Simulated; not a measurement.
# CH2OS2: results and run times by method

CH2OS2 has 6 atoms, and is taken here as neutral and with spin multiplicity 1. A run at the CCSD(T)/def2-TZVPP level (174 basis functions) finished in 31 s, on 2 threads of an Intel Xeon Platinum 8259CL (Cascade Lake). Every run below took under a minute.

Neighbour distances include: S–O 1.72 Å, C–S 1.76 to 1.77 Å, C–O 1.39 Å, S–H 1.35 Å. Single points, computed with an electronic-structure code. Settings: def2-TZVPP (174 functions). Each run used 2 threads of an Intel Xeon Platinum 8259CL (Cascade Lake).

| Method | Energy (hartree) | Correlation energy (hartree) | HOMO–LUMO gap (eV) | Wall time | Notes |
| --- | --- | --- | --- | --- | --- |
| PBE-D4 | −910.46744 | – | – | 2.1 s |  |
| r²SCAN-D4 | −910.80916 | – | – | 3.8 s |  |
| B3LYP-D4 | −910.96102 | – | – | 3.2 s |  |
| PBE0-D4 | −910.52329 | – | 5.06 | 3.3 s |  |
| ωB97M-V | −910.84406 | – | – | 8.0 s |  |
| CCSD(T) | −909.76209 | −0.81791 | – | 31 s | 12 frozen orbitals |

At the same numerical settings on the same kind of machine, r²SCAN-D4 took about 1.8 times as long as PBE-D4, ωB97M-V about 3.8 times and CCSD(T) about 14 times.

The CCSD(T) run was launched with `dft run in.yaml --threads 2 --pin off --events-out ev --progress --plain --max-ram 4352MiB`.

Each time is the wall time of a single run on a shared host, where other jobs can slow it. The program was a development build of December 2026, and later builds may differ in speed. Unless noted, its times include a search for a lower state from other starts. The results hold for the settings shown, and need not be converged.
